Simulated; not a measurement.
# Mg5Te3 at 2 levels of theory: results, times and hardware

The system is a crystal of composition Mg5Te3. A run at the r²SCAN level (8 atoms, 6×6×6 k mesh) took 74 s, on 1 thread of an Intel Xeon Platinum 8259CL (Cascade Lake). Every run below took under five minutes.

Cell: 8 atoms, space group R3m, edges of 6.254 Å, angles of 86°, 30.37 Å³ per atom. Single points with forces and stress, computed with an electronic-structure code. Settings: a 6×6×6 k mesh; no spin polarisation. Each one ran with 1 thread of an Intel Xeon Platinum 8259CL (Cascade Lake).

| Method | Basis | Gap (eV) | Pressure (GPa) | Largest force (eV/Å) | Wall time |
| --- | --- | --- | --- | --- | --- |
| PBE | PAW, 420 eV | none | 0.0 | 0.016 | 35 s |
| r²SCAN | PAW, 500 eV | none | −0.5 | 0.176 | 74 s |

No ratio is drawn from the two times, since the runs differ in settings.

The r²SCAN run was launched with `dft run input.yaml --threads 1 --pin off --max-ram 2560MiB --backend cpu --events-out ev --progress --plain --runs-dir out`.

Times are wall-clock times, each measured once on a host shared with other jobs, which makes it rough. The times of the program are those of a development build of December 2026. Results belong to these settings; their convergence is not shown here.
